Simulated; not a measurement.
What PBE and RPA@PBE cost for Cs3Ge3Br9

Cs3Ge3Br9 has 15 atoms, and is taken here as neutral and with spin multiplicity 1. A run at the RPA@PBE/def2-SVP level (456 basis functions) needed 18 s, on one NVIDIA H100 GPU and 2 threads of an AMD EPYC 7R13 (Zen 3), building on an earlier run. Every run below took under a minute.

Neighbour distances: Cs–Cs 4.88 to 5.49 Å, Cs–Br 3.41 to 3.71 Å, Cs–Ge 4.20 to 4.43 Å, Ge–Br 2.39 to 2.72 Å. Single points, computed with an electronic-structure code. Settings: no search from other starts; core potential; started from an earlier run. Each run used one NVIDIA H100 GPU and 2 threads of an AMD EPYC 7R13 (Zen 3).

Method     Basis                      Energy (hartree)  Correlation energy (hartree)  HOMO–LUMO gap (eV)  Dipole (D)  Wall time  Notes
LDA        def2-TZVP (663 functions)  −29417.98819      –                             3.55                –           9.0 s      density fitting
PBE-D4     def2-TZVP (663 functions)  −29455.27913      –                             3.61                10.42       15 s       density fitting; also forces
r²SCAN-D4  def2-TZVP (663 functions)  −29459.52732      –                             3.97                –           11 s       density fitting
PBE0-D4    def2-TZVP (663 functions)  −29456.20526      –                             5.30                –           11 s       density fitting
MP2        def2-SVP (456 functions)   −29437.40081      −2.86907                      –                   –           13 s       108 frozen orbitals
RPA@PBE    def2-SVP (456 functions)   −29438.43090      −4.07983                      –                   –           18 s       108 frozen orbitals

No ratio to PBE-D4/def2-TZVP is drawn for the higher levels, since the runs differ in settings.

The RPA@PBE/def2-SVP run was launched with:
    dft run in.yaml --threads 2 --pin off --events-out ev --progress --plain --max-ram 32768MiB --backend cuda --devices 0, --max-vram 18GiB

Times are wall-clock times, each measured once on a shared host, where other jobs can slow it. Other jobs may have used the GPU too. The program was a development build of December 2026, and later builds may differ in speed. The results hold for the settings shown, and need not be converged.
